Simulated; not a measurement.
SnSiH4OCl4: results and run times by method

SnSiH4OCl4 has 11 atoms, and is taken here as neutral and with spin multiplicity 1. A run at the CCSD(T)/def2-TZVPP level finished in 4.4 min, on 8 threads of an Intel Xeon 6975P-C (Granite Rapids). Every run below took under five minutes.

Neighbour distances include: Sn–Cl 2.31 to 2.81 Å, Sn–O 2.03 Å, Si–O 1.70 Å, Cl–H 1.42 Å. The geometry comes from a search for a transition state. Single points, run with an electronic-structure code. Settings: def2-TZVPP; core potential. Each run used 8 threads of an Intel Xeon 6975P-C (Granite Rapids).

Method     Energy (hartree)  Dipole (D)  Wall time  Notes
LDA        −2414.52011       2.16        1.6 s      also forces
PBE-D4     −2421.54176       2.08        2.0 s      also forces
B97M-V     −2421.94725       1.98        6.0 s      also forces
r²SCAN-D4  −2422.42178       2.14        3.4 s      also forces
B3LYP-D4   −2422.69013       2.09        5.1 s      also forces
PBE0-D4    −2421.72270       2.12        5.3 s      also forces
ωB97M-V    −2422.33136       2.03        9.2 s      also forces
PBE-QIDH   −2421.09002       –           5.7 s
MP2        −2419.21713       –           4.3 s
CCSD(T)    −2419.34622       –           4.4 min

On like hardware and at like settings, r²SCAN-D4 took about 1.7 times as long as PBE-D4, and ωB97M-V about 4.7 times. No ratio to PBE-D4 is drawn for PBE-QIDH, MP2 or CCSD(T), since the runs differ in settings.

The CCSD(T) run was launched with:
    dft run input.yaml --threads 8 --pin off --max-ram 18432MiB --backend cpu --events-out ev --progress --plain --runs-dir out

Times are wall-clock times, each measured once on a host shared with other jobs, which makes it rough. The times of the program are those of a development build of December 2026. Unless noted, its times include a search for a lower state from other starts. Results belong to these settings; their convergence is not shown here.
